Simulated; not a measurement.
# Timings for Zn2O: PBE and r²SCAN

The system is a crystal of composition Zn2O. A run at the r²SCAN level (3 atoms, 12×12×8 k mesh) took 22 s, on 1 thread of an Intel Xeon at 2.5 GHz (Skylake/Cascade Lake). Every run below took under five minutes.

Cell: 3 atoms, space group P-3m1, edges of 3.021, 3.021 and 4.627 Å, angles of 90°, 90° and 120°, 12.19 Å³ per atom. Single points with forces and stress, computed with an electronic-structure code. Settings: a 12×12×8 k mesh; no spin polarisation. Each one ran with 1 thread of an Intel Xeon at 2.5 GHz (Skylake/Cascade Lake).
- PBE (plane waves to 420 eV with PAW; also bands on a path, DOS, Bader charges, populations and fields on a grid): 84 s; no gap, pressure 0.0 GPa, largest force 0.002 eV/Å
- r²SCAN (plane waves to 500 eV with PAW): 22 s; no gap, pressure −5.5 GPa, largest force 0.165 eV/Å

No cost ratio is given, since the runs differ in settings.

The r²SCAN run was launched with `dft run input.yaml --threads 1 --pin off --max-ram 2560MiB --backend cpu --events-out ev --progress --plain --runs-dir out`.

Each time is the wall time of a single run on a shared host, where other jobs can slow it. The program was a development build of December 2026, and later builds may differ in speed. The results hold for the settings shown, and need not be converged.
